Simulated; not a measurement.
# How long does CCSD(T) take for C3H8Si2?

C3H8Si2 (SMILES C[SiH]1C=C[SiH2]1) has 13 atoms, and is taken here as neutral and with spin multiplicity 1. A run at the CCSD(T)/def2-TZVPP level (289 basis functions) finished in 4.0 min, on 4 threads of an Arm Neoverse V1.

Neighbour distances include: Si–Si 2.33 Å, Si–C 1.87 to 1.88 Å, C–C 1.35 Å, Si–H 1.49 Å. Single points, computed with an electronic-structure code. Each one ran with 4 threads of an Arm Neoverse V1.

| Method | Basis | Energy (hartree) | Correlation energy (hartree) | HOMO–LUMO gap (eV) | Dipole (D) | Wall time | Notes |
| --- | --- | --- | --- | --- | --- | --- | --- |
| LDA | def2-TZVPP (289 functions) | −694.69717 | – | 4.56 | – | 1.9 s |  |
| BLYP-D4 | def2-TZVPP (289 functions) | −698.09896 | – | 4.73 | – | 3.1 s |  |
| B97M-V | def2-TZVPP (289 functions) | −698.00930 | – | 5.19 | – | 14 s |  |
| r²SCAN-D4 | def2-TZVPP (289 functions) | −698.02456 | – | 5.12 | 0.99 | 6.5 s | also forces |
| HSE06-D4 | def2-TZVPP (289 functions) | −697.74749 | – | 6.01 | – | 5.5 s |  |
| PBE0-D4 | def2-TZVPP (289 functions) | −697.76881 | – | 6.78 | – | 4.8 s |  |
| ωB97X-V | def2-TZVPP (289 functions) | −698.02581 | – | 11.27 | – | 12 s |  |
| PBE-QIDH | def2-TZVPP (289 functions) | −697.56915 | – | – | – | 8.5 s | 13 frozen orbitals |
| MP2 | def2-QZVPP (551 functions) | −696.96850 | −0.78330 | – | – | 38 s | 13 frozen orbitals |
| RPA@PBE | def2-TZVPP (289 functions) | −697.39148 | −1.29013 | – | – | 8.0 s | 13 frozen orbitals |
| CCSD(T) | def2-TZVPP (289 functions) | −696.99070 | −0.82837 | – | – | 4.0 min | 13 frozen orbitals |

On like hardware and at like settings, PBE-QIDH/def2-TZVPP took about 4.6 times as long as LDA/def2-TZVPP, RPA@PBE/def2-TZVPP about 4.3 times and CCSD(T)/def2-TZVPP about 130 times. No ratio to LDA/def2-TZVPP is drawn for r²SCAN-D4/def2-TZVPP or MP2/def2-QZVPP, since the runs differ in settings.

The CCSD(T)/def2-TZVPP run was launched with `dft run in.yaml --threads 4 --pin off --events-out ev --progress --plain --max-ram 10444MiB`.

Times are wall-clock times, each measured once on a host shared with other jobs, which makes it rough. The times of the program are those of a development build of December 2026. Unless noted, its times include a search for a lower state from other starts. Results belong to these settings; their convergence is not shown here.
